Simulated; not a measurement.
# Timings for AlBH2SO: BLYP, CCSD(T) and more

AlBH2SO (SMILES S[B]1[O][AlH]1) has 6 atoms, and is taken here as neutral and with spin multiplicity 1. A run at the CCSD(T)/def2-TZVPP level (174 basis functions) finished in 8.0 s, on 2 threads of an AMD EPYC 9R45 (Zen 5). Every run below took under ten seconds.

Neighbour distances include: B–S 1.79 Å, Al–O 1.79 Å, Al–B 1.98 Å, B–O 1.34 Å. Single points, computed with an electronic-structure code. Hardware for each run: 2 threads of an AMD EPYC 9R45 (Zen 5).

| Method | Basis | Energy (hartree) | Correlation energy (hartree) | HOMO–LUMO gap (eV) | Dipole (D) | Wall time | Notes |
| --- | --- | --- | --- | --- | --- | --- | --- |
| BLYP-D4 | def2-TZVPP (174 functions) | −742.00667 | – | 2.88 | – | 0.80 s |  |
| revPBE-D4 | def2-TZVPP (174 functions) | −741.87047 | – | 2.90 | – | 0.65 s |  |
| B97M-V | def2-TZVPP (174 functions) | −741.84543 | – | 3.22 | – | 2.3 s |  |
| r²SCAN-D4 | def2-TZVPP (174 functions) | −741.90722 | – | 3.26 | 2.23 | 1.5 s | also forces |
| HF | cc-pVDZ (74 functions) | −740.20963 | – | – | 3.13 | 0.30 s | also forces |
| BHLYP-D4 | def2-TZVPP (174 functions) | −741.96565 | – | 6.40 | – | 1.0 s |  |
| HSE06-D4 | def2-TZVPP (174 functions) | −741.62718 | – | 3.90 | – | 1.1 s |  |
| PBE0-D4 | def2-TZVPP (174 functions) | −741.64564 | – | 4.66 | – | 0.90 s |  |
| PBE-QIDH | def2-TZVPP (174 functions) | −741.44973 | – | – | – | 1.6 s | 12 frozen orbitals |
| MP2 | def2-QZVPP (314 functions) | −740.91609 | −0.62352 | – | – | 4.2 s | 12 frozen orbitals |
| RPA@PBE | def2-TZVPP (174 functions) | −741.17533 | −0.95690 | – | – | 1.6 s | 12 frozen orbitals |
| CCSD(T) | def2-TZVPP (174 functions) | −740.90479 | −0.63525 | – | – | 8.0 s | 12 frozen orbitals |

With matching settings and hardware, PBE-QIDH/def2-TZVPP took about 0.72 times as long as B97M-V/def2-TZVPP, RPA@PBE/def2-TZVPP about 0.72 times and CCSD(T)/def2-TZVPP about 3.5 times. A ratio under one can come from fewer iterations or a quieter host. No ratio to B97M-V/def2-TZVPP is drawn for PBE0-D4/def2-TZVPP or MP2/def2-QZVPP, because of different settings or a very short run.

The CCSD(T)/def2-TZVPP run was launched with `dft run in.yaml --threads 2 --pin off --events-out ev --progress --plain --max-ram 4352MiB`.

Times are wall-clock times, each measured once on a host shared with other jobs, which makes it rough. The program was a development build of December 2026, and later builds may differ in speed. Unless noted, its times include a search for a lower state from other starts. Results belong to these settings; their convergence is not shown here.
